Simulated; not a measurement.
# AlSiH2F2 at 4 levels of theory: results, times and hardware

AlSiH2F2 (SMILES [F][AlH-]([F])[SiH]) has 6 atoms, and is taken here with a charge of −1 and with spin multiplicity 3, which need not be its ground state. A run at the CCSD(T)/def2-SVPD level (110 basis functions) finished in 12 s, on 2 threads of an Intel Xeon 6975P-C (Granite Rapids). Every run below took under a minute.

Neighbour distances: Al–Si 2.54 Å, Al–F 1.74 Å, Si–H 1.54 Å, Al–H 1.62 Å. Single points, run with an electronic-structure code. Settings: unrestricted. Hardware for each run: 2 threads of an Intel Xeon 6975P-C (Granite Rapids).

| Method | Basis | Energy (hartree) | Correlation energy (hartree) | Wall time | Notes |
| --- | --- | --- | --- | --- | --- |
| PBE0 | def2-TZVPD (184 functions) | −732.64208 | – | 3.6 s | also forces |
| MP2 | def2-TZVPPD (210 functions) | −731.84692 | −0.69224 | 3.3 s | 12 frozen orbitals |
| CCSD(T) | def2-SVPD (110 functions) | −731.32818 | −0.59416 | 12 s | 12 frozen orbitals |

No ratio to PBE0/def2-TZVPD is drawn for MP2/def2-TZVPPD or CCSD(T)/def2-SVPD, since the runs differ in settings.

Another geometry was used too. Neighbour distances: Al–Si 2.37 Å, Al–F 1.70 to 1.71 Å, Si–H 1.51 Å, Al–H 1.59 Å. Single point, computed with an electronic-structure code. Settings: def2-SVPD (110 functions); unrestricted; no search from other starts. r²SCAN-D4 took 1.4 s on 2 threads of an Intel Xeon 6975P-C (Granite Rapids). Result: energy −732.51776 hartree.

The CCSD(T)/def2-SVPD run was launched with `dft run input.yaml --threads 2 --pin off --max-ram 4350MiB --events-out events.jsonl --progress --plain --runs-dir runs`.

Each time is the wall time of a single run on a shared host, where other jobs can slow it. The program was a development build of December 2026, and later builds may differ in speed. Unless noted, its times include a search for a lower state from other starts. The results hold for the settings shown, and need not be converged.
